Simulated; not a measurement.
# C5H6B2O: results and run times by method

C5H6B2O (SMILES [BH2-]1[O+]=CC2=CC=CB12) has 14 atoms, and is taken here as neutral and with spin multiplicity 1. A run at the CCSD(T)/def2-SVP level (142 basis functions) took 42 s, on 2 threads of an Intel Xeon Platinum 8488C (Sapphire Rapids).

Neighbour distances include: C–O 1.27 Å, B–O 1.60 Å, C–C 1.37 to 1.46 Å, B–C 1.55 to 1.59 Å. Single points, computed with an electronic-structure code. Each run used 2 threads of an Intel Xeon Platinum 8488C (Sapphire Rapids).

| Method | Basis | Energy (hartree) | Correlation energy (hartree) | Wall time | Notes |
| --- | --- | --- | --- | --- | --- |
| MP2 | def2-TZVPP (332 functions) | −318.29093 | −1.21630 | 16 s | 8 frozen orbitals |
| CCSD(T) | def2-SVP (142 functions) | −317.81978 | −1.09882 | 42 s | 8 frozen orbitals |

No ratio is drawn from the two times, since the runs differ in settings.

Another geometry was used too. Neighbour distances include: C–O 1.26 Å, B–O 1.59 Å, C–C 1.37 to 1.43 Å, B–C 1.52 to 1.57 Å. Single point, computed with an electronic-structure code. Settings: def2-SVP (142 functions); no search from other starts. r²SCAN-D4 took 3.3 s on 2 threads of an Intel Xeon Platinum 8488C (Sapphire Rapids). Result: energy −318.55881 hartree, HOMO–LUMO gap 2.10 eV.

The CCSD(T)/def2-SVP run was launched with `dft run input.yaml --threads 2 --pin off --max-ram 5220MiB --events-out events.jsonl --progress --plain --runs-dir runs`.

Each time is the wall time of a single run on a host shared with other jobs, which makes it rough. The times of the program are those of a development build of December 2026. Unless noted, its times include a search for a lower state from other starts. The results hold for the settings shown, and need not be converged.
